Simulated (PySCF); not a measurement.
C6H6F2O2 at 2 levels of theory: results, times and hardware

C6H6F2O2 (SMILES C#CC(=COC)OC(F)F) has 16 atoms, and is taken here as neutral and with spin multiplicity 1. An NMR calculation at the PBE0/pcSseg-1 level (200 basis functions) finished in 39 s in PySCF, on 1 thread of an Intel Xeon Platinum 8488C (Sapphire Rapids). Every run below took under a minute.

Neighbour distances: C–F 1.34 to 1.36 Å, C–O 1.34 to 1.41 Å, C–C 1.20 to 1.41 Å, C–H 1.05 to 1.11 Å. NMR calculations, computed with PySCF 2.14.0 (with in-house routines). Settings: density fitting. Each one ran with 1 thread of an Intel Xeon Platinum 8488C (Sapphire Rapids).

Method  Basis                     Mean C shielding (ppm)  Mean H shielding (ppm)  HOMO–LUMO gap (eV)  Wall time  Notes
OLYP    cc-pVDZ (170 functions)   96.7                    27.04                   3.90                38 s
PBE0    pcSseg-1 (200 functions)  79.7                    26.83                   5.88                39 s       also field gradients and fields on a grid

No cost ratio is given, since the runs differ in settings.

Times are wall-clock times, each measured once on a host shared with other jobs, which makes it rough. Results belong to these settings; their convergence is not shown here.
